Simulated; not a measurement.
# Timings for C4H8N2Si: HF and r²SCAN

C4H8N2Si (SMILES Cc1c[nH]c([SiH3])n1) has 15 atoms, and is taken here as neutral and with spin multiplicity 1. A run at the r²SCAN-D4/def2-SVP level (142 basis functions) needed 7.5 s, on 2 threads of an Intel Xeon at 2.5 GHz (Skylake/Cascade Lake). Every run below took under ten seconds.

Neighbour distances include: Si–C 1.87 Å, C–N 1.31 to 1.36 Å, C–C 1.37 to 1.49 Å, Si–H 1.46 to 1.47 Å. Single points, computed with an electronic-structure code. Each run used 2 threads of an Intel Xeon at 2.5 GHz (Skylake/Cascade Lake).
- r²SCAN-D4 (def2-SVP, 142 functions; no search from other starts): 7.5 s; energy −555.76904 hartree, HOMO–LUMO gap 5.08 eV
- HF (STO-3G, 47 functions): 1.8 s; energy −547.35912 hartree

No cost ratio is given, since the runs differ in settings.

The r²SCAN-D4/def2-SVP run was launched with `dft run input.yaml --threads 2 --pin off --max-ram 5220MiB --events-out events.jsonl --progress --plain --runs-dir runs`.

Times are wall-clock times, each measured once on a shared host, where other jobs can slow it. The times of the program are those of a development build of December 2026. Unless noted, its times include a search for a lower state from other starts. Results belong to these settings; their convergence is not shown here.
